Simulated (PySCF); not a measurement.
# C10H6F4O4 at 3 levels of theory: results, times and hardware

C10H6F4O4 (SMILES O=C(O)Cc1c(F)c(F)c(CC(=O)O)c(F)c1F) has 24 atoms, and is taken here as neutral and with spin multiplicity 1. An NMR calculation at the B3LYP/pcSseg-1 level (336 basis functions) took 2.4 min in PySCF, on 1 thread of an Intel Xeon Platinum 8259CL (Cascade Lake).

Neighbour distances include: C–F 1.34 Å, C–O 1.20 to 1.33 Å, C–C 1.39 to 1.52 Å, O–H 0.97 Å. NMR calculations, computed with PySCF 2.14.0 (with in-house routines). Settings: pcSseg-1 (336 functions); density fitting. Each run used 1 thread of an Intel Xeon Platinum 8259CL (Cascade Lake).
- PBE: 3.5 min; mean C shielding 57.0 ppm, mean H shielding 26.94 ppm, HOMO–LUMO gap 4.31 eV
- B3LYP: 2.4 min; mean C shielding 53.4 ppm, mean H shielding 27.11 ppm, HOMO–LUMO gap 5.92 eV
- PBE0: 2.4 min; mean C shielding 59.8 ppm, mean H shielding 26.95 ppm, HOMO–LUMO gap 6.31 eV

On like hardware and at like settings, PBE0 took about 0.69 times as long as PBE. A ratio under one can come from fewer iterations or a quieter host.

Each time is the wall time of a single run on a host shared with other jobs, which makes it rough. The results hold for the settings shown, and need not be converged.
